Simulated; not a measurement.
# How long does B2PLYP take for C6H16CoN6S2?

C6H16CoN6S2 has 31 atoms, and is taken here with a charge of +2 and with spin multiplicity 2. A run at the B2PLYP/def2-TZVP level (587 basis functions) took 14 s, on one NVIDIA H100 GPU and 2 threads of an AMD EPYC 7R13 (Zen 3), building on an earlier run.

Neighbour distances include: Co–N 1.90 to 2.04 Å, C–S 1.59 Å, C–N 1.22 to 1.49 Å, C–C 1.52 Å. Single points, computed with an electronic-structure code. Settings: def2-TZVP (587 functions); unrestricted; no search from other starts; density fitting. Each run used one NVIDIA H100 GPU and 2 threads of an AMD EPYC 7R13 (Zen 3).
- PBE-D4 (started from an earlier run): 8.5 s; energy −2744.51353 hartree
- r²SCAN-D4 (started from an earlier run): 9.0 s; energy −2745.36392 hartree
- HSE06-D4 (started from an earlier run): 9.0 s; energy −2744.49786 hartree
- PBE0-D4: 10 s; energy −2744.54891 hartree
- ωB97M-V (started from an earlier run): 18 s; energy −2745.34072 hartree
- B2PLYP (27 frozen orbitals; started from an earlier run): 14 s; energy −2744.75145 hartree

No ratio to PBE-D4 is drawn for the higher levels, because of different settings or a start from an earlier run.

The B2PLYP run was launched with `dft run in.yaml --threads 2 --pin off --events-out ev --progress --plain --max-ram 31744MiB --backend cuda --devices 0, --max-vram 18GiB`.

Each time is the wall time of a single run on a shared host, where other jobs can slow it. Other jobs may have used the GPU too. The times of the program are those of a development build of December 2026. The results hold for the settings shown, and need not be converged.
